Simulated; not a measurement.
# How long does CCSD(T) take for C4H6OSi?

C4H6OSi (SMILES O[SiH]1C=CC=C1) has 12 atoms, and is taken here as neutral and with spin multiplicity 1. A run at the CCSD(T)/def2-SVP level (118 basis functions) needed 6.3 s, on 2 threads of an Intel Xeon 6975P-C (Granite Rapids).

Neighbour distances include: Si–O 1.67 Å, Si–C 1.88 Å, C–C 1.35 to 1.49 Å, Si–H 1.49 Å. Single points, run with an electronic-structure code. Each one ran with 2 threads of an Intel Xeon 6975P-C (Granite Rapids).

| Method | Basis | Energy (hartree) | Correlation energy (hartree) | HOMO–LUMO gap (eV) | Dipole (D) | Wall time | Notes |
| --- | --- | --- | --- | --- | --- | --- | --- |
| PBE0 | def2-SVPD (175 functions) | −520.12125 | – | 5.03 | 1.94 | 4.2 s | also forces |
| MP2 | def2-TZVPP (281 functions) | −519.86566 | −0.98481 | – | – | 6.6 s | 10 frozen orbitals |
| CCSD(T) | def2-SVP (118 functions) | −519.38103 | −0.87584 | – | – | 6.3 s | 10 frozen orbitals |

No ratio to PBE0/def2-SVPD is drawn for MP2/def2-TZVPP or CCSD(T)/def2-SVP, since the runs differ in settings.

Another geometry was used too. Neighbour distances include: Si–O 1.63 Å, Si–C 1.89 Å, C–C 1.34 to 1.46 Å, Si–H 1.45 Å. Single point, run with an electronic-structure code. Settings: def2-SVP (118 functions); no search from other starts. r²SCAN-D4 took 1.3 s on 2 threads of an Intel Xeon 6975P-C (Granite Rapids). Result: energy −520.33011 hartree, HOMO–LUMO gap 3.33 eV.

The CCSD(T)/def2-SVP run was launched with `dft run input.yaml --threads 2 --pin off --max-ram 5220MiB --events-out events.jsonl --progress --plain --runs-dir runs`.

Times are wall-clock times, each measured once on a shared host, where other jobs can slow it. The program was a development build of December 2026, and later builds may differ in speed. Unless noted, its times include a search for a lower state from other starts. Results belong to these settings; their convergence is not shown here.
